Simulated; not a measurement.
Timings for Ta2O2: PBE, CCSD(T) and more

Ta2O2 has 4 atoms, and is taken here with a charge of +1 and with spin multiplicity 4, which need not be its ground state. A run at the CCSD(T)/def2-TZVP level (142 basis functions) needed 2.4 min, on 4 threads of an AMD EPYC 7B13 (Zen 3), building on an earlier run. Every run below took under five minutes.

Neighbour distances: Ta–Ta 2.38 Å, Ta–O 1.93 Å. Single points, computed with an electronic-structure code. Settings: def2-TZVP (142 functions); unrestricted; no search from other starts; core potential; started from an earlier run. Hardware for each run: 4 threads of an AMD EPYC 7B13 (Zen 3).

Method      Energy (hartree)  Correlation energy (hartree)  Wall time  Notes
PBE-D4      −264.22713        –                             2.0 s
revPBE-D4   −264.39958        –                             2.0 s
B97M-V      −264.24598        –                             7.0 s
r²SCAN-D4   −264.29068        –                             5.0 s
PBE0-D4     −264.10893        –                             3.7 s
r²SCANh-D4  −264.23052        –                             11 s
PBE-QIDH    −263.84788        –                             9.5 s      2 frozen orbitals
RPA@PBE     −263.82257        −1.59230                      3.5 s      2 frozen orbitals
CCSD(T)     −263.44328        −1.10985                      2.4 min    2 frozen orbitals

No ratio to PBE-D4 is drawn for the higher levels, because of different settings or a start from an earlier run. ⟨S²⟩ of the unrestricted determinant reaches 4.25, against 3.75 for a pure spin state. The T1 diagnostic reaches 0.063, so coupled cluster is less dependable here than usual.

The CCSD(T) run was launched with:
    dft run in.yaml --threads 4 --pin off --events-out ev --progress --plain --max-ram 3916MiB

Each time is the wall time of a single run on a shared host, where other jobs can slow it. The times of the program are those of a development build of December 2026. The results hold for the settings shown, and need not be converged.
